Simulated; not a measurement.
# Timings for C6H14S: revPBE and B3LYP

C6H14S (SMILES CCCCCSC) has 21 atoms, and is taken here as neutral and with spin multiplicity 3, which need not be its ground state. A run at the B3LYP-D4/def2-TZVP level (307 basis functions) needed 50 s, on 4 threads of an AMD EPYC (Zen 3). Every run below took under a minute.

Neighbour distances: C–S 1.81 to 1.82 Å, C–C 1.53 Å, C–H 1.09 to 1.10 Å. Single point with forces, run with an electronic-structure code. Settings: def2-TZVP (307 functions); unrestricted. B3LYP-D4 took 50 s on 4 threads of an AMD EPYC (Zen 3). Result: energy −635.23173 hartree, dipole 1.60 D.

Another geometry was used too. Neighbour distances: C–S 1.82 to 1.85 Å, C–C 1.45 to 1.54 Å, C–H 1.02 to 1.19 Å. The geometry need not be a minimum. Single point with forces, computed with an electronic-structure code. Settings: pcseg-2 (410 functions); unrestricted. revPBE-D3(BJ)-ATM took 14 s on one NVIDIA H100 GPU and 2 threads of an AMD EPYC 7R13 (Zen 3). Result: energy −635.07246 hartree, dipole 1.61 D.

The B3LYP-D4/def2-TZVP run was launched with `dft run input.yaml --threads 4 --pin off --max-ram 11264MiB --backend cpu --events-out ev --progress --plain --runs-dir out`.

Each time is the wall time of a single run on a shared host, where other jobs can slow it. Other jobs may have used the GPU too. The times of the program are those of a development build of December 2026. Unless noted, its times include a search for a lower state from other starts. The results hold for the settings shown, and need not be converged.
